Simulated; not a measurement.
# Timings for C2OS2: PBE, CCSD(T) and more

C2OS2 (SMILES S=C=S.[C-]#[O+]) has 5 atoms, and is taken here as neutral and with spin multiplicity 1. A run at the CCSD(T)/def2-TZVPPD level (216 basis functions) took 30 s, on 4 threads of an Intel Xeon Platinum 8488C (Sapphire Rapids).

Neighbour distances: C–S 1.55 Å, C–O 1.12 Å. No bond of normal length joins CO and CS2, which come within 3.56 Å. Single points, run with an electronic-structure code. Each run used 4 threads of an Intel Xeon Platinum 8488C (Sapphire Rapids).

| Method | Basis | Energy (hartree) | Correlation energy (hartree) | Wall time | Notes |
| --- | --- | --- | --- | --- | --- |
| PBE-D4 | def2-TZVPPD (216 functions) | −947.39451 | – | 0.95 s |  |
| revPBE-D4 | def2-TZVPPD (216 functions) | −947.73123 | – | 1.1 s |  |
| B97M-V | def2-TZVPPD (216 functions) | −947.67639 | – | 2.8 s |  |
| r²SCAN-D4 | def2-TZVPPD (216 functions) | −947.76231 | – | 1.9 s |  |
| HF | STO-3G (33 functions) | −934.94689 | – | 0.10 s |  |
| B3LYP-D4 | def2-TZVPPD (216 functions) | −947.93701 | – | 1.6 s |  |
| HSE06-D4 | def2-TZVPPD (216 functions) | −947.42113 | – | 1.6 s |  |
| ωB97M-V | def2-TZVPPD (216 functions) | −947.81777 | – | 3.7 s |  |
| B2PLYP | def2-TZVPPD (216 functions) | −947.54418 | – | 2.7 s | 13 frozen orbitals |
| MP2 | def2-QZVPPD (350 functions) | −946.68678 | −0.91529 | 7.5 s | 13 frozen orbitals |
| CCSD(T) | def2-TZVPPD (216 functions) | −946.66510 | −0.92092 | 30 s | 13 frozen orbitals |

On like hardware and at like settings, ωB97M-V/def2-TZVPPD took about 3.5 times as long as revPBE-D4/def2-TZVPPD, B2PLYP/def2-TZVPPD about 2.6 times and CCSD(T)/def2-TZVPPD about 28 times. No ratio to revPBE-D4/def2-TZVPPD is drawn for MP2/def2-QZVPPD, since the runs differ in settings.

The CCSD(T)/def2-TZVPPD run was launched with `dft run in.yaml --threads 4 --pin off --events-out ev --progress --plain --max-ram 9574MiB`.

Each time is the wall time of a single run on a shared host, where other jobs can slow it. The times of the program are those of a development build of December 2026. Unless noted, its times include a search for a lower state from other starts. Results belong to these settings; their convergence is not shown here.
